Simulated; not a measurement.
# MnIn3 at 2 levels of theory: results, times and hardware

The system is a crystal of composition MnIn3. A run at the r²SCAN level (4 atoms, 4×4×4 k mesh) took 19 s, on 1 thread of a virtual AMD Turin (Zen 5).

Cell: 4 atoms, space group Fm-3m, edges of 5.132 Å, angles of 60°, 23.90 Å³ per atom. Single points with forces, stress and populations, computed with an electronic-structure code. Settings: a 4×4×4 k mesh; spin-polarised.

| Method | Basis | Gap (eV) | Pressure (GPa) | Net moment (μB) | Wall time | Hardware |
| --- | --- | --- | --- | --- | --- | --- |
| PBE | PAW, 420 eV | none | −0.6 | 4.41 | 3.2 s | 1 thread, Intel Xeon 6975P-C (Granite Rapids) |
| r²SCAN | PAW, 500 eV | none | −1.7 | 4.43 | 19 s | 1 thread, virtual AMD Turin (Zen 5) |

No cost ratio is given, since the runs differ in hardware and settings.

The starting cell is the same as above. Relaxation of cell and atoms, run with an electronic-structure code. Further output: populations. Settings: plane waves to 500 eV with PAW; a 12×12×12 k mesh; spin-polarised. r²SCAN took 3.9 min on 1 thread of a virtual AMD Turin (Zen 5). Result: relaxed volume 23.59 Å³/atom, no gap, net moment 4.52 μB.

The r²SCAN (single point) run was launched with `dft run input.yaml --threads 1 --pin off --max-ram 3072MiB --backend cpu --events-out ev --progress --plain --runs-dir out`.

Each time is the wall time of a single run on a shared host, where other jobs can slow it. The program was a development build of December 2026, and later builds may differ in speed. With spin, its times can include a search for a lower state. Some runs may not have reached the lowest state. Results belong to these settings; their convergence is not shown here.
